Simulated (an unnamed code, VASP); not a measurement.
# Timings for In8Al4Sb12: HSE06

The system is an interface cell of composition In8Al4Sb12. A run at the HSE06+SOC level (24 atoms, 4×4×1 k mesh) needed 4.7 min in the unnamed code, on one NVIDIA GB300 GPU and 8 threads of an Arm Neoverse V2.

Cell: 24 atoms, edges of 4.354, 4.354 and 39.841 Å, angles of 90°. Single point with forces, populations and analysis of states, run with the unnamed code. Settings: plane waves to 420 eV with PAW; a 4×4×1 k mesh; noncollinear spin. HSE06+SOC took 4.7 min on one NVIDIA GB300 GPU and 8 threads of an Arm Neoverse V2. Result: gap 0.57 eV, largest force 0.049 eV/Å.

Another structure of this composition: 24 atoms, edges of 4.354, 4.354 and 39.483 Å, angles of 90°. Single point with forces, stress and fields on a grid, computed with VASP 6.6.1. Settings: plane waves to 400 eV with PAW (Al, In_d, Sb); a 6×6×1 k mesh; no spin polarisation; PBEsol. Result: gap 0.16 eV, largest force 1.129 eV/Å.

The forces show that the atoms are well away from equilibrium.

The HSE06+SOC run was launched with `dft run in.yaml --threads 8 --pin off --max-ram 118750MiB --runs-dir r --events-out ev --progress --plain --backend cuda --devices 0,`.

Each time is the wall time of a single run on a shared host, where other jobs can slow it. Other jobs may have used the GPU too. The times of the unnamed code are those of a development build of December 2026. With spin, its times can include a search for a lower state. Gaps lie between the cell's highest filled and lowest empty level on the k mesh. The results hold for the settings shown, and need not be converged.
